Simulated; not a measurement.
# C2H8Se2Si: results and run times by method

C2H8Se2Si has 13 atoms, and is taken here with a charge of −1 and with spin multiplicity 2. A run at the PBE0-D4/def2-mTZVPP level (177 basis functions) needed 17 s, on 4 threads of an Intel Xeon Platinum 8175M (Skylake). Every run below took under five minutes.

Neighbour distances: Si–Se 2.27 Å, C–Se 1.96 Å, Si–H 1.49 Å, C–H 1.09 Å. Single points, run with an electronic-structure code. Settings: unrestricted. Each run used 4 threads of an Intel Xeon Platinum 8175M (Skylake).

| Method | Basis | Energy (hartree) | Wall time | Notes |
| --- | --- | --- | --- | --- |
| B97M-V | def2-TZVPD (303 functions) | −5172.75846 | 77 s |  |
| PBE0-D4 | def2-mTZVPP (177 functions) | −5172.88155 | 17 s | also forces |

No cost ratio is given, since the runs differ in settings.

The PBE0-D4/def2-mTZVPP run was launched with `dft run in.yaml --threads 4 --pin off --events-out ev --progress --plain --max-ram 11315MiB`.

Times are wall-clock times, each measured once on a host shared with other jobs, which makes it rough. The times of the program are those of a development build of December 2026. Unless noted, its times include a search for a lower state from other starts. The results hold for the settings shown, and need not be converged.
